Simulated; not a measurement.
# How long does MP2 take for C2H4ClNTe?

C2H4ClNTe (SMILES NC([TeH])=CCl) has 9 atoms, and is taken here as neutral and with spin multiplicity 1. A geometry optimisation at the MP2/def2-SVP level (106 basis functions) finished in 2.0 min, on 1 thread of an Arm Neoverse V2. Every run below took under five minutes.

Neighbour distances at the start include: C–Te 2.15 Å, C–Cl 1.76 Å, C–N 1.38 Å, C–C 1.36 Å. Geometry optimisations, run with an electronic-structure code. Settings: def2-SVP (106 functions); core potential.
- PBE0-D4: 76 s on 1 thread of an Intel Xeon Platinum 8488C (Sapphire Rapids); energy −861.02165 hartree, dipole 1.99 D
- MP2: 2.0 min on 1 thread of an Arm Neoverse V2; energy −859.40706 hartree, correlation energy −0.69406 hartree

No cost ratio is given, since the runs differ in hardware.

The MP2 run was launched with `dft run input.yaml --threads 1 --pin off --max-ram 2560MiB --backend cpu --events-out ev --progress --plain --runs-dir out`.

Times are wall-clock times, each measured once on a host shared with other jobs, which makes it rough. The times of the program are those of a development build of December 2026. Unless noted, its times include a search for a lower state from other starts. The results hold for the settings shown, and need not be converged.
